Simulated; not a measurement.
# The cost of calculations on B5N4

B5N4 has 9 atoms, and is taken here with a charge of +1 and with spin multiplicity 1. A run at the MP2/def2-TZVP level (279 basis functions) finished in 3.9 s, on 4 threads of an Intel Xeon 6975P-C (Granite Rapids), building on an earlier run. Every run below took under ten seconds.

Neighbour distances: B–N 1.27 to 1.34 Å. Single points, run with an electronic-structure code. Settings: def2-TZVP (279 functions); no search from other starts; started from an earlier run. Each one ran with 4 threads of an Intel Xeon 6975P-C (Granite Rapids).

| Method | Energy (hartree) | Correlation energy (hartree) | HOMO–LUMO gap (eV) | Wall time | Notes |
| --- | --- | --- | --- | --- | --- |
| PBE-D4 | −342.68132 | – | 0.00 | 1.5 s | also forces |
| r²SCAN-D4 | −342.90855 | – | 0.00 | 2.2 s |  |
| PBE0-D4 | −342.65278 | – | 0.32 | 2.4 s |  |
| ωB97M-V | −342.93193 | – | 1.27 | 4.1 s |  |
| ωB97X-V | −342.89454 | – | 1.27 | 3.9 s |  |
| MP2 | −342.72685 | −1.73066 | – | 3.9 s | 9 frozen orbitals |

No ratio to PBE-D4 is drawn for the higher levels, since the runs differ in settings.

The MP2 run was launched with `dft run in.yaml --threads 4 --pin off --events-out ev --progress --plain --max-ram 4787MiB`.

Times are wall-clock times, each measured once on a shared host, where other jobs can slow it. The times of the program are those of a development build of December 2026. The results hold for the settings shown, and need not be converged.
